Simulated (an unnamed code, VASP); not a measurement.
# YMo17S35: results and run times by method

The system is a supercell of composition YMo17S35 with a charge of +1 per cell. A run at the PBE0 level (53 atoms, 1×1×1 k mesh) took 9.2 min in VASP, on one NVIDIA H100 GPU and 4 MPI ranks on an AMD EPYC 7R13 (Zen 3).

Cell: 53 atoms, edges of 9.367, 9.367 and 12.083 Å, angles of 90°, 90° and 120°, 17.32 Å³ per atom. Single points with forces and stress, run with VASP 6.6.1. Settings: plane waves to 400 eV with PAW (Mo_sv, S, Y_sv); a 1×1×1 k mesh; no spin polarisation.

| Method | Largest force (eV/Å) | Wall time | Hardware | Notes |
| --- | --- | --- | --- | --- |
| PBE | 0.029 | 5.2 min | 1 MPI rank, AMD EPYC (Zen 5) |  |
| PBE0 | 0.671 | 9.2 min | 1 × NVIDIA H100 + 4 MPI ranks, AMD EPYC 7R13 (Zen 3) | PRECFOCK = Fast |

No cost ratio is given, since the runs differ in hardware and settings. The time of PBE0 includes a first step with PBE, which took 2.6 min.

Cell: 53 atoms, edges of 9.367, 9.367 and 12.083 Å, angles of 90°, 90° and 120°, 17.32 Å³ per atom. Its atoms' positions may differ from those above. Single points with forces, computed with the unnamed code. Settings: no spin polarisation. Each run used 8 threads of an Intel Xeon Platinum 8259CL (Cascade Lake).

| Method | Basis | k mesh | Gap (eV) | Largest force (eV/Å) |
| --- | --- | --- | --- | --- |
| PBE | PAW (an earlier set), 420 eV | 2×2×2 shifted | 0.09 | 0.845 |
| r²SCAN | PAW (an earlier set), 500 eV | 1×1×1 shifted | 0.43 | 0.272 |

Each step of the PBE0 run was launched with `mpirun -np 4 vasp_gam > vasp.out`.

Each time is the wall time of a single run on a host shared with other jobs, which makes it rough. Other jobs may have used the GPU too. Gaps lie between the cell's highest filled and lowest empty level on the k mesh. The 1×1×1 mesh is coarse, and a denser one would cost more. The results hold for the settings shown, and need not be converged.
